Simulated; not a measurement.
# What PBE and CCSD(T) cost for C2H5BO

C2H5BO has 9 atoms, and is taken here as neutral and with spin multiplicity 1. A run at the CCSD(T)/def2-TZVPP level (194 basis functions) took 62 s, on 2 threads of an Arm Neoverse V2.

Neighbour distances include: C–C 1.21 Å, B–C 1.50 Å, O–H 0.96 Å, C–H 1.07 Å. No bond of normal length joins C2H3B and H2O, which come within 2.10 Å. Single points, computed with an electronic-structure code. Settings: def2-TZVPP (194 functions). Hardware for each run: 2 threads of an Arm Neoverse V2.

| Method | Energy (hartree) | Correlation energy (hartree) | HOMO–LUMO gap (eV) | Wall time | Notes |
| --- | --- | --- | --- | --- | --- |
| PBE-D4 | −179.04977 | – | – | 1.6 s |  |
| r²SCAN-D4 | −179.17310 | – | – | 3.3 s |  |
| B3LYP-D4 | −179.30437 | – | – | 2.5 s |  |
| PBE0-D4 | −179.06239 | – | 5.61 | 2.2 s |  |
| ωB97M-V | −179.20337 | – | – | 7.5 s |  |
| CCSD(T) | −178.91234 | −0.71821 | – | 62 s | 4 frozen orbitals |

With matching settings and hardware, r²SCAN-D4 took about 2.1 times as long as PBE-D4, ωB97M-V about 4.8 times and CCSD(T) about 40 times.

The CCSD(T) run was launched with `dft run in.yaml --threads 2 --pin off --events-out ev --progress --plain --max-ram 4352MiB`.

Each time is the wall time of a single run on a shared host, where other jobs can slow it. The program was a development build of December 2026, and later builds may differ in speed. Unless noted, its times include a search for a lower state from other starts. Results belong to these settings; their convergence is not shown here.
